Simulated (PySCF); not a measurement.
# C5H14AlN at 2 levels of theory: results, times and hardware

C5H14AlN (SMILES C[N+]1(C)CC[CH2][AlH2-]1) has 21 atoms, and is taken here as neutral and with spin multiplicity 1. A TDDFT calculation at the PBE0/def2-SVPD level (256 basis functions) needed 48 s in PySCF, on 1 thread of an Arm Neoverse V2. Every run below took under five minutes.

Neighbour distances include: Al–N 2.06 Å, Al–C 2.02 Å, C–N 1.45 to 1.46 Å, C–C 1.53 to 1.54 Å. TDDFT calculation with polarisability and fields on a grid, run with PySCF 2.14.0 (with in-house routines). Settings: def2-SVPD (256 functions); density fitting. PBE0 (6 singlets and 2 triplets) took 48 s on 1 thread of an Arm Neoverse V2. Result: lowest singlet excitation 6.13 eV, HOMO–LUMO gap 7.17 eV.

Another geometry was used too. Neighbour distances include: Al–N 2.10 Å, Al–C 2.00 Å, C–N 1.46 to 1.48 Å, C–C 1.52 to 1.53 Å. TDDFT calculation with polarisability, computed with PySCF 2.14.0 (with in-house routines). Settings: def2-SVPD (256 functions); density fitting; continuum solvent, chloroform. B3LYP (6 singlets) took 2.0 min on 1 thread of an Intel Xeon at 2.5 GHz. Result: lowest singlet excitation 6.03 eV, HOMO–LUMO gap 6.91 eV.

Each time is the wall time of a single run on a host shared with other jobs, which makes it rough. Results belong to these settings; their convergence is not shown here.
